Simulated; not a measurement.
What PBE and PBE0 cost for CH6OSSi2

CH6OSSi2 (SMILES O[SiH2]C([SiH3])=S) has 11 atoms, and is taken here as neutral and with spin multiplicity 1. A geometry optimisation at the PBE0-D4/def2-SVP level (112 basis functions) needed 3.7 min, on 1 thread of an AMD EPYC 7R43 (Zen 3).

Neighbour distances at the start include: Si–O 1.67 Å, C–S 1.65 Å, Si–C 1.90 to 1.91 Å, Si–H 1.50 to 1.51 Å. Geometry optimisations, run with an electronic-structure code. Settings: def2-SVP (112 functions). Each one ran with 1 thread of an AMD EPYC 7R43 (Zen 3).

Method   Energy (hartree)  Dipole (D)  Wall time
PBE-D4   −1093.12427       1.61        91 s
PBE0-D4  −1093.21823       1.58        3.7 min

No ratio is drawn from the two times, because of possibly different numbers of steps.

The PBE0-D4 run was launched with:
    dft run input.yaml --threads 1 --pin off --max-ram 2560MiB --backend cpu --events-out ev --progress --plain --runs-dir out

Each time is the wall time of a single run on a shared host, where other jobs can slow it. The program was a development build of December 2026, and later builds may differ in speed. Unless noted, its times include a search for a lower state from other starts. Results belong to these settings; their convergence is not shown here.
